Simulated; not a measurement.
The cost of calculations on Hf7CuO15

The system is a supercell of composition Hf7CuO15 with a charge of −1 per cell. A run at the HSE06 level (23 atoms, 1×1×1 shifted k mesh) needed 24 s, on 8 threads of an Intel Xeon Platinum 8259CL (Cascade Lake), building on an earlier run.

Cell: 23 atoms, edges of 7.192, 7.352 and 7.330 Å, angles of 58.7°, 60.8° and 60.5°, 11.91 Å³ per atom. Single points with forces, run with an electronic-structure code. Settings: a 1×1×1 shifted k mesh; no spin polarisation. Hardware for each run: 8 threads of an Intel Xeon Platinum 8259CL (Cascade Lake).

Method  Basis                         Gap (eV)  Largest force (eV/Å)  Wall time  Notes
PBE     PAW (an earlier set), 550 eV  1.81      0.008                 3.7 s
r²SCAN  PAW (an earlier set), 500 eV  2.01      0.230                 4.9 s
HSE06   PAW (an earlier set), 420 eV  3.30      0.490                 24 s       started from an earlier run; also populations and analysis of states

No ratio to PBE is drawn for r²SCAN or HSE06, since the runs differ in settings.

The HSE06 run was launched with:
    dft run input.yaml --threads 8 --pin off --max-ram 18841MiB --backend cpu --events-out ev --progress --plain --runs-dir out

Times are wall-clock times, each measured once on a host shared with other jobs, which makes it rough. The program was a development build of December 2026, and later builds may differ in speed. Gaps lie between the cell's highest filled and lowest empty level on the k mesh. The 1×1×1 mesh is coarse, and a denser one would cost more. Results belong to these settings; their convergence is not shown here.
